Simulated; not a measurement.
# How long does r²SCAN take for LaH20?

The system is a periodic cell of composition LaH20. A run at the r²SCAN level (21 atoms, 6×6×6 k mesh) needed 73 s, on 2 threads of an Intel Xeon at 2.5 GHz (Skylake/Cascade Lake). Every run below took under five minutes.

Cell: 21 atoms, space group R-3m, edges of 6.075 Å, angles of 74°, 9.63 Å³ per atom. Single points with forces, stress, populations and field gradients, computed with an electronic-structure code. Settings: a 6×6×6 k mesh; no spin polarisation. Each run used 2 threads of an Intel Xeon at 2.5 GHz (Skylake/Cascade Lake).
- PBE (plane waves to 550 eV with PAW): 45 s; no gap, pressure 1.1 GPa, largest force 0.015 eV/Å
- r²SCAN (plane waves to 500 eV with PAW; also fields on a grid): 73 s; no gap, pressure 0.4 GPa, largest force 0.293 eV/Å

No ratio is drawn from the two times, since the runs differ in settings.

The r²SCAN run was launched with `dft run input.yaml --threads 2 --pin off --max-ram 5120MiB --backend cpu --events-out ev --progress --plain --runs-dir out`.

Each time is the wall time of a single run on a shared host, where other jobs can slow it. The times of the program are those of a development build of December 2026. Results belong to these settings; their convergence is not shown here.
